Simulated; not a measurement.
The cost of calculations on CH10B2Si2

CH10B2Si2 has 15 atoms, and is taken here as neutral and with spin multiplicity 1. A run at the CCSD(T)/def2-TZVPP level (317 basis functions) took 15 min, on 4 threads of an Arm Neoverse V2.

Neighbour distances include: Si–C 1.91 Å, B–Si 2.03 to 2.42 Å, B–C 1.53 to 1.55 Å, Si–H 1.48 to 1.50 Å. Single points, computed with an electronic-structure code. Each one ran with 4 threads of an Arm Neoverse V2.

Method     Basis                       Energy (hartree)  Correlation energy (hartree)  HOMO–LUMO gap (eV)  Dipole (D)  Wall time  Notes
PBE-D4     def2-TZVPP (317 functions)  −672.35549        –                             4.28                1.64        3.4 s      also forces
r²SCAN-D4  def2-TZVPP (317 functions)  −672.69258        –                             4.83                1.59        6.5 s      also forces
PBE0-D4    def2-TZVPP (317 functions)  −672.44400        –                             6.44                –           4.3 s
ωB97M-V    def2-TZVPP (317 functions)  −672.69335        –                             10.56               1.56        16 s       also forces
ωB97X-V    def2-TZVPP (317 functions)  −672.69942        –                             10.99               –           12 s
B2PLYP     def2-TZVPP (317 functions)  −672.46255        –                             –                   –           8.0 s      13 frozen orbitals
MP2        def2-QZVPP (611 functions)  −671.63807        −0.68173                      –                   –           38 s       13 frozen orbitals
CCSD(T)    def2-TZVPP (317 functions)  −671.67927        −0.74535                      –                   –           15 min     13 frozen orbitals

At the same numerical settings on the same kind of machine, r²SCAN-D4/def2-TZVPP took about 1.9 times as long as PBE-D4/def2-TZVPP, and ωB97M-V/def2-TZVPP about 4.7 times. No ratio to PBE-D4/def2-TZVPP is drawn for the other higher levels, since the runs differ in settings.

The CCSD(T)/def2-TZVPP run was launched with:
    dft run in.yaml --threads 4 --pin off --events-out ev --progress --plain --max-ram 10444MiB

Each time is the wall time of a single run on a host shared with other jobs, which makes it rough. The times of the program are those of a development build of December 2026. Unless noted, its times include a search for a lower state from other starts. The results hold for the settings shown, and need not be converged.
